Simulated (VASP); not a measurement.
# HoN: results and run times by method

The system is a crystal of composition HoN. A run at the HSE03 level (2 atoms, 5×5×5 k mesh) needed 55 min in VASP, with 1 MPI rank on an Intel Xeon Platinum 8559C (Emerald Rapids).

Cell: 2 atoms, space group Fm-3m, edges of 3.444 Å, angles of 60°, 14.44 Å³ per atom. Single points with populations, computed with VASP 6.6.1. Settings: spin-polarised.

| Method | Basis | k mesh | Gap (eV) | Pressure (GPa) | Net moment (μB) | Wall time | Hardware | Notes |
| --- | --- | --- | --- | --- | --- | --- | --- | --- |
| PBE | PAW (Ho, N), 600 eV | 6×6×6 | none | −1.0 | 4.00 | 1.9 min | 1 MPI rank, Intel Xeon Platinum 8375C (Ice Lake) |  |
| r²SCAN+U | PAW (Ho, N), 800 eV | 9×9×9 | 0.26 | 0.1 | 4.00 | 5.2 min | 1 MPI rank, Intel Xeon Platinum 8559C (Emerald Rapids) | U = 6 eV on Ho; also fields on a grid |
| HSE03 | PAW (Ho_3, N), 520 eV | 5×5×5 | 0.92 | −2.9 | 0.00 | 55 min | 1 MPI rank, Intel Xeon Platinum 8559C (Emerald Rapids) | PRECFOCK = Fast; also bands on a path |

No ratio to PBE is drawn for r²SCAN+U or HSE03, since the runs differ in hardware and settings. The times of r²SCAN+U and HSE03 include a first step with PBE, which took 3.4 min and 15 s.

Each step of the HSE03 run was launched with `mpirun -np 1 vasp_std > vasp.out`.

Times are wall-clock times, each measured once on a host shared with other jobs, which makes it rough. Gaps are read on the k mesh, which can miss the band edges. Some runs may not have reached the lowest state. The results hold for the settings shown, and need not be converged.
